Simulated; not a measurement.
How long does HSE06 take for B16As15?

The system is a supercell of composition B16As15 with a charge of +2 per cell. A run at the HSE06 level (31 atoms, 1×1×1 shifted k mesh) needed 41 s, on 8 threads of an Intel Xeon 6975P-C (Granite Rapids), building on an earlier run.

Cell: 31 atoms, edges of 8.330 Å, angles of 109.5°, 14.35 Å³ per atom. Single points with forces, run with an electronic-structure code. Settings: a 1×1×1 shifted k mesh; spin-polarised; total moment held. Each one ran with 8 threads of an Intel Xeon 6975P-C (Granite Rapids).

Method  Basis                         Gap (eV)  Largest force (eV/Å)  Net moment (μB)  Wall time  Notes
LDA     PAW (an earlier set), 420 eV  0.31      0.179                 1.00             3.4 s
PBE     PAW (an earlier set), 550 eV  0.50      0.016                 1.00             5.0 s
r²SCAN  PAW (an earlier set), 500 eV  0.78      0.028                 1.00             7.4 s
HSE06   PAW (an earlier set), 420 eV  –         0.063                 –                41 s       started from an earlier run; also populations, field gradients and analysis of states

No ratio to PBE is drawn for r²SCAN or HSE06, since the runs differ in settings. At one k point in this cell, the results of HSE06 may be off.

The HSE06 run was launched with:
    dft run input.yaml --threads 8 --pin off --max-ram 18841MiB --backend cpu --events-out ev --progress --plain --runs-dir out

Times are wall-clock times, each measured once on a host shared with other jobs, which makes it rough. The program was a development build of December 2026, and later builds may differ in speed. With spin, its times can include a search for a lower state. Gaps lie between the cell's highest filled and lowest empty level on the k mesh. The 1×1×1 mesh is coarse, and a denser one would cost more. The results hold for the settings shown, and need not be converged.
